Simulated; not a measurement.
# CBInO: results and run times by method

CBInO has 4 atoms, and is taken here as neutral and with spin multiplicity 1. A run at the r²SCAN-D4/def2-SVP level (68 basis functions) needed 4.8 s, on 1 thread of an Arm Neoverse N1. Every run below took under ten seconds.

Neighbour distances include: In–O 2.31 Å, In–C 2.32 Å, C–O 1.38 Å, B–O 1.39 Å. Single points, run with an electronic-structure code. Hardware for each run: 1 thread of an Arm Neoverse N1.

| Method | Basis | Energy (hartree) | Wall time | Notes |
| --- | --- | --- | --- | --- |
| r²SCAN-D4 | def2-SVP (68 functions) | −328.01518 | 4.8 s | no search from other starts; core potential |
| HF | STO-3G (42 functions) | −5818.26064 | 0.84 s |  |

No ratio is drawn from the two times, since the runs differ in settings.

The r²SCAN-D4/def2-SVP run was launched with `dft run input.yaml --threads 1 --pin off --max-ram 2610MiB --events-out events.jsonl --progress --plain --runs-dir runs`.

Times are wall-clock times, each measured once on a shared host, where other jobs can slow it. The times of the program are those of a development build of December 2026. Unless noted, its times include a search for a lower state from other starts. The results hold for the settings shown, and need not be converged.
